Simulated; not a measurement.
# C4H8OSeSi at 2 levels of theory: results, times and hardware

C4H8OSeSi (SMILES O[SiH2][Se]C1C=CC1) has 15 atoms, and is taken here as neutral and with spin multiplicity 1. A run at the r²SCAN-D4/def2-SVP level (160 basis functions) finished in 2.6 s, on 4 threads of an Arm Neoverse V1. Every run below took under ten seconds.

Neighbour distances include: Si–Se 2.29 Å, C–Se 1.98 Å, Si–O 1.62 Å, C–C 1.33 to 1.55 Å. Single points, run with an electronic-structure code. Hardware for each run: 4 threads of an Arm Neoverse V1.

| Method | Basis | Energy (hartree) | Wall time | Notes |
| --- | --- | --- | --- | --- |
| r²SCAN-D4 | def2-SVP (160 functions) | −2922.78373 | 2.6 s | no search from other starts |
| HF | STO-3G (60 functions) | −2887.25190 | 0.30 s |  |

No cost ratio is given, since the runs differ in settings.

The r²SCAN-D4/def2-SVP run was launched with `dft run input.yaml --threads 4 --pin off --max-ram 7830MiB --events-out events.jsonl --progress --plain --runs-dir runs`.

Times are wall-clock times, each measured once on a shared host, where other jobs can slow it. The program was a development build of December 2026, and later builds may differ in speed. Unless noted, its times include a search for a lower state from other starts. The results hold for the settings shown, and need not be converged.
